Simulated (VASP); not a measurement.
What PBE and HSE06 cost for FrI

The system is a crystal of composition FrI. A run at the HSE06 level (2 atoms, 4×4×4 k mesh) took 10 min in VASP, with 1 MPI rank on an Intel Xeon.

Cell: 2 atoms, space group F-43m, edges of 6.296 Å, angles of 60°, 88.24 Å³ per atom. Single points, run with VASP 6.6.1. Settings: no spin polarisation.

Method  Basis                   k mesh  Gap (eV)  Pressure (GPa)  Wall time  Hardware
PBE     PAW (Fr_sv, I), 500 eV  6×6×6   3.42      0.0             35 s       1 MPI rank, Intel Xeon
r²SCAN  PAW (Fr_sv, I), 550 eV  8×8×8   3.99      0.0             4.5 min    1 MPI rank, AMD EPYC (Zen 5)
HSE06   PAW (Fr_sv, I), 400 eV  4×4×4   4.34      −0.1            10 min     1 MPI rank, Intel Xeon

No ratio to PBE is drawn for r²SCAN or HSE06, since the runs differ in hardware or settings. The times of r²SCAN and HSE06 include a first step with PBE, which took 65 s and 19 s.

Each step of the HSE06 run was launched with:
    mpirun -np 1 vasp_std > vasp.out

Times are wall-clock times, each measured once on a shared host, where other jobs can slow it. Gaps are read on the k mesh, which can miss the band edges. The results hold for the settings shown, and need not be converged.
